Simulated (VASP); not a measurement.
# WCrN2: results and run times by method

The system is a crystal of composition WCrN2. A run at the r²SCAN level (4 atoms, 12×12×8 k mesh) took 6.8 min in VASP, with 1 MPI rank on an Intel Xeon. Every run below took under ten minutes.

Cell: 4 atoms, space group P-3m1, edges of 2.802, 2.802 and 5.438 Å, angles of 90°, 90° and 120°, 9.24 Å³ per atom. Single points with forces and stress, run with VASP 6.6.1. Settings: a 12×12×8 k mesh; no spin polarisation. Each run used 1 MPI rank on an Intel Xeon.

| Method | Basis | Gap (eV) | Pressure (GPa) | Largest force (eV/Å) | Wall time | Notes |
| --- | --- | --- | --- | --- | --- | --- |
| PBE | PAW (Cr_pv, N, W_sv), 600 eV | none | 1.0 | 0.030 | 74 s |  |
| r²SCAN | PAW (Cr_pv, N, W_sv), 660 eV | none | −3.4 | 0.122 | 6.8 min | also fields on a grid |

No ratio is drawn from the two times, since the runs differ in settings. The time of r²SCAN includes a first step with PBE, which took 2.1 min.

Each step of the r²SCAN run was launched with `mpirun -np 1 vasp_std > vasp.out`.

Each time is the wall time of a single run on a shared host, where other jobs can slow it. The results hold for the settings shown, and need not be converged.
